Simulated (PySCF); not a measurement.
# What OPBE and PBE0 cost for C5H10GeO

C5H10GeO (SMILES C=[C](C)[GeH2][C](C)=O) has 17 atoms, and is taken here as neutral and with spin multiplicity 1. An NMR calculation at the PBE0/pcSseg-1 level (193 basis functions) finished in 36 s in PySCF, on 1 thread of an Arm Neoverse V2.

Neighbour distances include: Ge–C 1.96 to 2.02 Å, C–O 1.20 Å, C–C 1.32 to 1.50 Å, Ge–H 1.51 Å. NMR calculations, run with PySCF 2.14.0 (with in-house routines). Settings: density fitting. Each one ran with 1 thread of an Arm Neoverse V2.
- OPBE (pcseg-1, 161 functions): 28 s; mean C shielding 81.0 ppm, mean H shielding 28.30 ppm, HOMO–LUMO gap 3.32 eV
- PBE0 (pcSseg-1, 193 functions; also field gradients and fields on a grid): 36 s; mean C shielding 67.9 ppm, mean H shielding 28.25 ppm, HOMO–LUMO gap 5.68 eV

No ratio is drawn from the two times, since the runs differ in settings.

Each time is the wall time of a single run on a shared host, where other jobs can slow it. The results hold for the settings shown, and need not be converged.
